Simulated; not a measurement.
# What PBE and HSE06 cost for CoPt

The system is a crystal of composition CoPt. A run at the HSE06 level (2 atoms, 10×10×8 k mesh) took 15 min, on 2 threads of an Intel Xeon Platinum 8488C (Sapphire Rapids).

Cell: 2 atoms, space group P4/mmm, edges of 2.693, 2.693 and 3.729 Å, angles of 90°, 13.52 Å³ per atom. Single points with forces, stress and populations, run with an electronic-structure code. Settings: spin-polarised.
- PBE (plane waves to 420 eV with PAW; 20×20×14 mesh): 65 s on 1 thread of an Arm Neoverse V1; no gap, pressure 0.0 GPa, net moment 2.28 μB
- r²SCAN (plane waves to 500 eV with PAW; 16×16×12 mesh; also bands on a path, DOS, Bader charges and fields on a grid): 2.7 min on 1 thread of an Intel Xeon Platinum 8375C (Ice Lake); no gap, pressure −3.0 GPa, net moment 2.45 μB
- HSE06 (plane waves to 420 eV with PAW; 10×10×8 mesh; also bands on a path, DOS and fields on a grid): 15 min on 2 threads of an Intel Xeon Platinum 8488C (Sapphire Rapids); no gap, pressure 9.5 GPa, net moment 2.51 μB

No ratio to PBE is drawn for r²SCAN or HSE06, since the runs differ in hardware and settings.

Starting cell: 2 atoms, space group P4/mmm, edges of 2.691, 2.691 and 3.684 Å, angles of 90°, 13.34 Å³ per atom. Relaxations of cell and atoms, run with an electronic-structure code. Settings: spin-polarised.
- LDA (plane waves to 420 eV with PAW; 18×18×14 mesh): 3.3 min on 2 threads of an Intel Xeon Platinum 8259CL (Cascade Lake); relaxed volume 12.59 Å³/atom, no gap, net moment 2.10 μB
- r²SCAN (plane waves to 500 eV with PAW; 16×16×12 mesh; also populations): 5.8 min on 1 thread of an Arm Neoverse V1; relaxed volume 13.35 Å³/atom, no gap, net moment 2.44 μB

No cost ratio is given, since the runs differ in hardware and settings.

The HSE06 run was launched with `dft run input.yaml --threads 2 --pin off --max-ram 6144MiB --backend cpu --events-out ev --progress --plain --runs-dir out`.

Each time is the wall time of a single run on a host shared with other jobs, which makes it rough. The times of the program are those of a development build of December 2026. With spin, its times can include a search for a lower state. Some runs may not have reached the lowest state. Results belong to these settings; their convergence is not shown here.
